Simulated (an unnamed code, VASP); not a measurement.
# What HSE06 cost for CaLa8Ga7O23

The system is a supercell of composition CaLa8Ga7O23 with a charge of −1 per cell. A run at the HSE06 level (39 atoms, 1×1×1 shifted k mesh) took 52 s in the unnamed code, on 8 threads of an Intel Xeon 6975P-C (Granite Rapids).

Cell: 39 atoms, edges of 7.729 Å, angles of 90°, 11.84 Å³ per atom. Single point with forces, populations and analysis of states, computed with the unnamed code. Settings: plane waves to 420 eV with PAW; a 1×1×1 shifted k mesh; no spin polarisation; symmetry off. HSE06 took 52 s on 8 threads of an Intel Xeon 6975P-C (Granite Rapids). Result: gap 3.95 eV, largest force 0.205 eV/Å.

Cell: 39 atoms, edges of 7.729 Å, angles of 90°, 11.84 Å³ per atom. Its atoms' positions may differ from those above. Single point with forces and stress, run with VASP 6.6.1. Settings: plane waves to 520 eV with PAW (Ca_sv, Ga_d, La, O); a 1×1×1 shifted k mesh; no spin polarisation; symmetry off; PBEsol. Result: largest force 0.117 eV/Å.

The HSE06 run was launched with `dft run in.yaml --threads 8 --pin off --max-ram 13300MiB --runs-dir r --events-out ev --progress --plain`.

Each time is the wall time of a single run on a shared host, where other jobs can slow it. The times of the unnamed code are those of a development build of December 2026. Gaps lie between the cell's highest filled and lowest empty level on the k mesh. The 1×1×1 mesh is coarse, and a denser one would cost more. The results hold for the settings shown, and need not be converged.
